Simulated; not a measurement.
# B3SiHBr: results and run times by method

B3SiHBr (SMILES BrB1B2[SiH]B12) has 6 atoms, and is taken here as neutral and with spin multiplicity 2. A run at the r²SCAN-D4/def2-SVP level (97 basis functions) finished in 4.5 s, on 2 threads of an Arm Neoverse V1. Every run below took under ten seconds.

Neighbour distances: B–Br 1.92 Å, B–Si 1.88 Å, B–B 1.57 to 1.84 Å, Si–H 1.47 Å. Single points, run with an electronic-structure code. Settings: unrestricted. Each run used 2 threads of an Arm Neoverse V1.

| Method | Basis | Energy (hartree) | Wall time | Notes |
| --- | --- | --- | --- | --- |
| r²SCAN-D4 | def2-SVP (97 functions) | −2938.13822 | 4.5 s | no search from other starts |
| HF | STO-3G (43 functions) | −2903.78826 | 1.5 s |  |

No cost ratio is given, since the runs differ in settings. ⟨S²⟩ of the unrestricted determinant reaches 1.04, against 0.75 for a pure spin state.

The r²SCAN-D4/def2-SVP run was launched with `dft run input.yaml --threads 2 --pin off --max-ram 4350MiB --events-out events.jsonl --progress --plain --runs-dir runs`.

Times are wall-clock times, each measured once on a host shared with other jobs, which makes it rough. The program was a development build of December 2026, and later builds may differ in speed. Unless noted, its times include a search for a lower state from other starts. Results belong to these settings; their convergence is not shown here.
